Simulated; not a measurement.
# C3H10BeSi: results and run times by method

C3H10BeSi has 15 atoms, and is taken here as neutral and with spin multiplicity 1. A run at the r²SCAN-D4/def2-SVP level (119 basis functions) needed 3.0 s, on 2 threads of an Intel Xeon at 2.7 GHz. Every run below took under ten seconds.

Neighbour distances include: Si–C 1.90 Å, C–C 1.52 to 1.54 Å, Be–C 1.70 to 2.00 Å, Si–H 1.46 to 1.47 Å. Single points, run with an electronic-structure code. Hardware for each run: 2 threads of an Intel Xeon at 2.7 GHz.
- r²SCAN-D4 (def2-SVP, 119 functions; no search from other starts): 3.0 s; energy −424.21453 hartree
- HF (STO-3G, 39 functions): 0.30 s; energy −418.04466 hartree

No ratio is drawn from the two times, since the runs differ in settings.

The r²SCAN-D4/def2-SVP run was launched with `dft run input.yaml --threads 2 --pin off --max-ram 4350MiB --events-out events.jsonl --progress --plain --runs-dir runs`.

Times are wall-clock times, each measured once on a host shared with other jobs, which makes it rough. The program was a development build of December 2026, and later builds may differ in speed. Unless noted, its times include a search for a lower state from other starts. Results belong to these settings; their convergence is not shown here.
